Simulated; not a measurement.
# Si4H11ClF2 at 12 levels of theory: results, times and hardware

Si4H11ClF2 has 18 atoms, and is taken here as neutral and with spin multiplicity 1. A run at the CCSD(T)/def2-TZVPP level (426 basis functions) took 45 s, on one NVIDIA H100 GPU and 4 threads of an AMD EPYC 7R13 (Zen 3). Every run below took under a minute.

Neighbour distances: Si–Cl 2.08 Å, Si–Si 2.34 to 2.35 Å, Si–H 1.48 to 1.50 Å, F–H 0.93 Å. No bond of normal length joins Si4H9Cl, HF and HF, which come within 1.67 Å. The geometry need not be a minimum. Single points, computed with an electronic-structure code.

| Method | Basis | Energy (hartree) | Correlation energy (hartree) | HOMO–LUMO gap (eV) | Wall time | Hardware | Notes |
| --- | --- | --- | --- | --- | --- | --- | --- |
| LDA | def2-TZVPP (426 functions) | −1817.17167 | – | – | 3.7 s | 1 × NVIDIA H100 + 4 threads, AMD EPYC 7R13 (Zen 3) |  |
| PBE-D4 | def2-TZVPP (426 functions) | −1823.68872 | – | – | 4.1 s | 1 × NVIDIA H100 + 4 threads, AMD EPYC 7R13 (Zen 3) |  |
| B97M-V | def2-TZVPP (426 functions) | −1824.18126 | – | – | 8.5 s | 1 × NVIDIA H100 + 4 threads, AMD EPYC 7R13 (Zen 3) |  |
| r²SCAN-D4 | def2-TZVPP (426 functions) | −1824.44868 | – | – | 4.7 s | 1 × NVIDIA H100 + 4 threads, AMD EPYC 7R13 (Zen 3) |  |
| HF | STO-3G (66 functions) | −1799.47644 | – | – | 0.35 s | 4 threads, AMD EPYC 7R13 (Zen 3) |  |
| B3LYP-D4 | def2-TZVPP (426 functions) | −1824.80713 | – | – | 5.0 s | 1 × NVIDIA H100 + 4 threads, AMD EPYC 7R13 (Zen 3) |  |
| PBE0-D4 | def2-TZVPP (426 functions) | −1823.84719 | – | 6.60 | 4.6 s | 1 × NVIDIA H100 + 4 threads, AMD EPYC 7R13 (Zen 3) |  |
| ωB97M-V | def2-TZVPP (426 functions) | −1824.47350 | – | – | 6.5 s | 1 × NVIDIA H100 + 4 threads, AMD EPYC 7R13 (Zen 3) |  |
| PBE-QIDH | def2-TZVPP (426 functions) | −1823.38588 | – | – | 8.5 s | 1 × NVIDIA H100 + 4 threads, AMD EPYC 7R13 (Zen 3) | 27 frozen orbitals |
| MP2 | def2-QZVPP (794 functions) | −1822.11360 | −1.35469 | – | 15 s | 1 × NVIDIA H100 + 4 threads, AMD EPYC 7R13 (Zen 3) | 27 frozen orbitals |
| RPA@PBE | def2-TZVPP (426 functions) | −1822.74301 | −2.14654 | – | 9.0 s | 1 × NVIDIA H100 + 4 threads, AMD EPYC 7R13 (Zen 3) | 27 frozen orbitals |
| CCSD(T) | def2-TZVPP (426 functions) | −1822.09009 | −1.38822 | – | 45 s | 1 × NVIDIA H100 + 4 threads, AMD EPYC 7R13 (Zen 3) | 27 frozen orbitals |

No ratio to PBE-D4/def2-TZVPP is drawn for the higher levels, because of different settings or a GPU on a shared host.

The CCSD(T)/def2-TZVPP run was launched with `dft run in.yaml --threads 4 --pin off --events-out ev --progress --plain --max-ram 66560MiB --backend cuda --devices 0, --max-vram 37GiB`.

Each time is the wall time of a single run on a shared host, where other jobs can slow it. Other jobs may have used the GPU too. The times of the program are those of a development build of December 2026. Unless noted, its times include a search for a lower state from other starts. Results belong to these settings; their convergence is not shown here.
